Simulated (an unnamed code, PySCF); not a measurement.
C4H5BF2: results and run times by method

C4H5BF2 (SMILES FB(F)CC1=CC1) has 12 atoms, and is taken here as neutral and with spin multiplicity 1. An NMR calculation at the PBE0/cc-pVDZ level (123 basis functions) needed 20 s in PySCF, on 1 thread of an Arm Neoverse N1.

Neighbour distances: B–F 1.32 Å, C–C 1.30 to 1.50 Å, B–C 1.57 Å, C–H 1.09 to 1.10 Å. NMR calculations, run with PySCF 2.14.0 (with in-house routines). Settings: density fitting. Each one ran with 1 thread of an Arm Neoverse N1.

Method     Basis                     Mean C shielding (ppm)  Mean H shielding (ppm)  HOMO–LUMO gap (eV)  Wall time  Notes
OPBE       pcSseg-1 (144 functions)  122.9                   28.48                   4.66                29 s
PBE        pcSseg-1 (144 functions)  115.6                   28.46                   4.53                28 s
BHandHLYP  pcSseg-1 (144 functions)  119.3                   28.64                   8.84                21 s
PBE0       cc-pVDZ (123 functions)   135.0                   28.72                   6.74                20 s       also field gradients
WP04       pcSseg-1 (144 functions)  107.9                   28.86                   5.78                22 s

With matching settings and hardware, WP04/pcSseg-1 took about 0.76 times as long as PBE/pcSseg-1. A ratio under one can come from fewer iterations or a quieter host. No ratio to PBE/pcSseg-1 is drawn for PBE0/cc-pVDZ, since the runs differ in settings.

Another geometry was used too. Neighbour distances: B–F 1.31 to 1.32 Å, C–C 1.30 to 1.51 Å, B–C 1.59 Å, C–H 1.06 to 1.09 Å. Single point, run with the unnamed code. Settings: def2-SVP (123 functions); no search from other starts; r²SCAN-D4. Result: energy −379.52728 hartree.

The r²SCAN-D4/def2-SVP run was launched with:
    dft run input.yaml --threads 2 --pin off --max-ram 4350MiB --events-out events.jsonl --progress --plain --runs-dir runs

Each time is the wall time of a single run on a shared host, where other jobs can slow it. The unnamed code was a development build of December 2026. The results hold for the settings shown, and need not be converged.
